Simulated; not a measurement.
# What PBE and MP2 cost for Mn2O4

Mn2O4 has 6 atoms, and is taken here with a charge of +1 and with spin multiplicity 2. A run at the MP2/def2-TZVP level (214 basis functions) needed 24 s, on 4 threads of an Arm Neoverse V2, building on an earlier run. Every run below took under a minute.

Neighbour distances: Mn–Mn 3.39 Å, Mn–O 1.55 to 1.81 Å. Single points, run with an electronic-structure code. Settings: def2-TZVP (214 functions); unrestricted; no search from other starts; started from an earlier run. Each one ran with 4 threads of an Arm Neoverse V2.

| Method | Energy (hartree) | Correlation energy (hartree) | Wall time | Notes |
| --- | --- | --- | --- | --- |
| PBE-D4 | −2602.05285 | – | 13 s | also forces |
| r²SCAN-D4 | −2602.58246 | – | 30 s |  |
| HF | −2598.70935 | – | 29 s |  |
| CAM-B3LYP-D4 | −2602.69051 | – | 31 s |  |
| PBE0-D4 | −2601.92029 | – | 27 s |  |
| PBE-QIDH | −2601.46286 | – | 29 s | 14 frozen orbitals |
| MP2 | −2600.37691 | −1.66753 | 24 s | 14 frozen orbitals |

No ratio to PBE-D4 is drawn for the higher levels, since the runs differ in settings. ⟨S²⟩ of the unrestricted determinant reaches 5.77, against 0.75 for a pure spin state.

The MP2 run was launched with `dft run in.yaml --threads 4 --pin off --events-out ev --progress --plain --max-ram 4787MiB`.

Each time is the wall time of a single run on a shared host, where other jobs can slow it. The times of the program are those of a development build of December 2026. The results hold for the settings shown, and need not be converged.
